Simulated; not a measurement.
# How long does r²SCAN take for NaInSe2?

The system is a crystal of composition NaInSe2. A run at the r²SCAN level (4 atoms, 8×8×8 k mesh) finished in 67 s, on 2 threads of an Arm Neoverse N1. Every run below took under five minutes.

Cell: 4 atoms, space group R3m, edges of 8.057 Å, angles of 31.1°, 30.96 Å³ per atom. Single points with forces, stress and bands on a path, run with an electronic-structure code. Settings: an 8×8×8 k mesh; no spin polarisation. Each run used 2 threads of an Arm Neoverse N1.

| Method | Basis | Gap (eV) | Pressure (GPa) | Largest force (eV/Å) | Wall time |
| --- | --- | --- | --- | --- | --- |
| PBE | PAW, 420 eV | none | 1.3 | 0.233 | 25 s |
| r²SCAN | PAW, 500 eV | 0.03 | 0.0 | 0.012 | 67 s |

No cost ratio is given, since the runs differ in settings.

The r²SCAN run was launched with `dft run input.yaml --threads 2 --pin off --max-ram 2211MiB --backend cpu --events-out ev --progress --plain --runs-dir out`.

Times are wall-clock times, each measured once on a shared host, where other jobs can slow it. The times of the program are those of a development build of December 2026. Gaps are read on the k mesh, which can miss the band edges. The results hold for the settings shown, and need not be converged.
